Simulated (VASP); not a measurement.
# CdSn2 at 2 levels of theory: results, times and hardware

The system is a crystal of composition CdSn2. A run at the r²SCAN level (3 atoms, 20×20×20 k mesh) took 41 min in VASP, with 4 MPI ranks on an Intel Xeon Platinum 8559C (Emerald Rapids).

Starting cell: 3 atoms, space group I4/mmm, edges of 6.451 Å, angles of 149.5°, 149.5° and 43.7°, 23.01 Å³ per atom. Relaxation of cell and atoms, computed with VASP 6.6.1. Settings: plane waves to 500 eV with PAW (Cd, Sn_d); an 8×8×8 k mesh; no spin polarisation. PBEsol took 26 min with 1 MPI rank on an Intel Xeon Platinum 8375C (Ice Lake). Result: relaxed volume 24.93 Å³/atom, no gap.

Another cell: 3 atoms, space group I4/mmm, edges of 7.908 Å, angles of 156.7°, 156.7° and 33.2°, 25.76 Å³ per atom. Single point with forces, stress and fields on a grid, computed with VASP 6.6.1. Settings: plane waves to 520 eV with PAW (Cd, Sn_d); a 20×20×20 k mesh; no spin polarisation. r²SCAN took 41 min with 4 MPI ranks on an Intel Xeon Platinum 8559C (Emerald Rapids). Result: no gap, pressure 0.1 GPa, largest force 0.010 eV/Å.

The time of r²SCAN includes a first step with PBE, which took 8.9 min.

Each step of the r²SCAN run was launched with `mpirun -np 4 vasp_std > vasp.out`.

Each time is the wall time of a single run on a shared host, where other jobs can slow it. Results belong to these settings; their convergence is not shown here.
